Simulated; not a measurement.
# What PBE and RPA@PBE cost for MnI2

MnI2 has 3 atoms, and is taken here as neutral and with spin multiplicity 2. A run at the RPA@PBE/def2-TZVP level (145 basis functions) needed 21 s, on 2 threads of an Intel Xeon Platinum 8375C (Ice Lake), building on an earlier run. Every run below took under five minutes.

Neighbour distances: Mn–I 2.49 Å. Single points, computed with an electronic-structure code. Settings: def2-TZVP (145 functions); unrestricted; no search from other starts; core potential; started from an earlier run. Each one ran with 2 threads of an Intel Xeon Platinum 8375C (Ice Lake).

| Method | Energy (hartree) | Correlation energy (hartree) | Dipole (D) | Wall time | Notes |
| --- | --- | --- | --- | --- | --- |
| PBE-D4 | −1746.21851 | – | – | 20 s |  |
| revPBE-D4 | −1746.46121 | – | – | 23 s |  |
| B97M-V | −1746.16705 | – | – | 2.1 min |  |
| r²SCAN-D4 | −1746.69076 | – | 0.01 | 45 s | also forces |
| B3LYP-D4 | −1746.69039 | – | – | 44 s |  |
| HSE06-D4 | −1746.26881 | – | – | 57 s |  |
| PBE0-D4 | −1746.27886 | – | – | 51 s |  |
| B2PLYP | −1745.91739 | – | – | 35 s | 13 frozen orbitals |
| MP2 | −1744.51678 | −1.34308 | – | 28 s | 13 frozen orbitals |
| RPA@PBE | −1744.90961 | −1.87797 | – | 21 s | 13 frozen orbitals |

No ratio to PBE-D4 is drawn for the higher levels, because of different settings or a start from an earlier run. ⟨S²⟩ of the unrestricted determinant reaches 2.76, against 0.75 for a pure spin state.

The RPA@PBE run was launched with `dft run in.yaml --threads 2 --pin off --events-out ev --progress --plain --max-ram 4352MiB`.

Each time is the wall time of a single run on a host shared with other jobs, which makes it rough. The program was a development build of December 2026, and later builds may differ in speed. The results hold for the settings shown, and need not be converged.
